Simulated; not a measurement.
# The cost of calculations on ZrGa10O18

The system is a supercell of composition ZrGa10O18 with a charge of −2 per cell. A run at the HSE06 level (29 atoms, 1×1×1 shifted k mesh) finished in 13 s, on 8 threads of an Intel Xeon 6975P-C (Granite Rapids). Every run below took under a minute.

Cell: 29 atoms, edges of 9.250, 5.877 and 6.416 Å, angles of 103.3°, 103.9° and 90°, 11.34 Å³ per atom. Single points with forces, computed with an electronic-structure code. Settings: no spin polarisation. Hardware for each run: 8 threads of an Intel Xeon 6975P-C (Granite Rapids).
- PBE (plane waves to 420 eV with PAW (an earlier set); 2×2×2 shifted mesh): 3.0 s; gap 3.36 eV, largest force 0.075 eV/Å
- r²SCAN (plane waves to 500 eV with PAW (an earlier set); 1×1×1 shifted mesh): 2.2 s; gap 4.46 eV, largest force 0.373 eV/Å
- HSE06 (plane waves to 420 eV with PAW (an earlier set); 1×1×1 shifted mesh): 13 s; gap 5.69 eV, largest force 0.581 eV/Å

No ratio to PBE is drawn for r²SCAN or HSE06, since the runs differ in settings. At one k point in this cell, the results of HSE06 may be off.

The HSE06 run was launched with `dft run input.yaml --threads 8 --pin off --max-ram 18841MiB --backend cpu --events-out ev --progress --plain --runs-dir out`.

Each time is the wall time of a single run on a shared host, where other jobs can slow it. The program was a development build of December 2026, and later builds may differ in speed. Gaps lie between the cell's highest filled and lowest empty level on the k mesh. The 1×1×1 mesh is coarse, and a denser one would cost more. The results hold for the settings shown, and need not be converged.
